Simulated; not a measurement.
# How long does PBE0 take for CHF3W?

CHF3W has 6 atoms, and is taken here as neutral and with spin multiplicity 3, which need not be its ground state. A run at the PBE0-D4/def2-TZVP level (170 basis functions) finished in 5.5 s, on 4 threads of an Intel Xeon Platinum 8581C (Emerald Rapids).

Neighbour distances: W–F 1.87 Å, W–C 1.74 Å, C–H 1.09 Å. Single points, computed with an electronic-structure code. Settings: def2-TZVP (170 functions); unrestricted; no search from other starts; core potential. Hardware for each run: 4 threads of an Intel Xeon Platinum 8581C (Emerald Rapids).
- PBE-D4 (started from an earlier run): 2.7 s; energy −405.20288 hartree
- r²SCAN-D4 (started from an earlier run): 7.0 s; energy −405.38183 hartree
- PBE0-D4: 5.5 s; energy −405.13570 hartree

No ratio to PBE-D4 is drawn for r²SCAN-D4 or PBE0-D4, because of different settings or a start from an earlier run.

The PBE0-D4 run was launched with `dft run in.yaml --threads 4 --pin off --events-out ev --progress --plain --max-ram 3916MiB`.

Each time is the wall time of a single run on a host shared with other jobs, which makes it rough. The program was a development build of December 2026, and later builds may differ in speed. Results belong to these settings; their convergence is not shown here.
